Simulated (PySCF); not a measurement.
# The cost of calculations on C2H10NSi2

C2H10NSi2 (SMILES C[SiH](C)[N-][SiH3]) has 15 atoms, and is taken here with a charge of −1 and with spin multiplicity 1. An NMR calculation at the PBE0/pcSseg-1 level (149 basis functions) took 15 s in PySCF, on 1 thread of an Intel Xeon 6975P-C (Granite Rapids). Every run below took under a minute.

Neighbour distances: Si–N 1.67 Å, Si–C 1.91 to 1.92 Å, Si–H 1.49 to 1.51 Å, C–H 1.09 Å. NMR calculations, computed with PySCF 2.14.0 (with in-house routines). Settings: density fitting. Hardware for each run: 1 thread of an Intel Xeon 6975P-C (Granite Rapids).

| Method | Basis | Mean C shielding (ppm) | Mean H shielding (ppm) | HOMO–LUMO gap (eV) | Wall time | Notes |
| --- | --- | --- | --- | --- | --- | --- |
| LDA | IGLO-II (196 functions) | 179.9 | 29.31 | 4.78 | 7.6 s | continuum solvent, chloroform |
| HSE06 | 3-21G (73 functions) | 202.5 | 31.28 | 6.39 | 12 s | also field gradients and fields on a grid |
| PBE0 | pcSseg-1 (149 functions) | 181.5 | 29.83 | 6.47 | 15 s | also field gradients and fields on a grid |

No ratio to LDA/IGLO-II is drawn for HSE06/3-21G or PBE0/pcSseg-1, since the runs differ in settings.

Times are wall-clock times, each measured once on a host shared with other jobs, which makes it rough. The results hold for the settings shown, and need not be converged.
